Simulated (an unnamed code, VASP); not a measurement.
# The cost of calculations on Ca31O32

The system is a supercell of composition Ca31O32 with a charge of −2 per cell. A run at the HSE06 level (63 atoms, 1×1×1 shifted k mesh) finished in 20 s in the unnamed code, on one NVIDIA GB300 GPU and 8 threads of an Arm Neoverse V2.

Cell: 63 atoms, edges of 9.535 Å, angles of 90°, 13.76 Å³ per atom. Single point with forces, populations and analysis of states, computed with the unnamed code. Settings: plane waves to 420 eV with PAW; a 1×1×1 shifted k mesh; no spin polarisation; symmetry off. HSE06 took 20 s on one NVIDIA GB300 GPU and 8 threads of an Arm Neoverse V2. Result: gap 5.73 eV, largest force 0.033 eV/Å.

The cell is the same as above. Single point with forces and stress, computed with VASP 6.6.1. Settings: plane waves to 520 eV with PAW (Ca_sv, O); a 1×1×1 shifted k mesh; no spin polarisation; symmetry off; PBEsol. Result: largest force 0.030 eV/Å.

The HSE06 run was launched with `dft run in.yaml --threads 8 --pin off --max-ram 118750MiB --runs-dir r --events-out ev --progress --plain --backend cuda --devices 0,`.

Times are wall-clock times, each measured once on a shared host, where other jobs can slow it. Other jobs may have used the GPU too. The unnamed code was a development build of December 2026, and later builds may differ in speed. Gaps lie between the cell's highest filled and lowest empty level on the k mesh. Results belong to these settings; their convergence is not shown here.
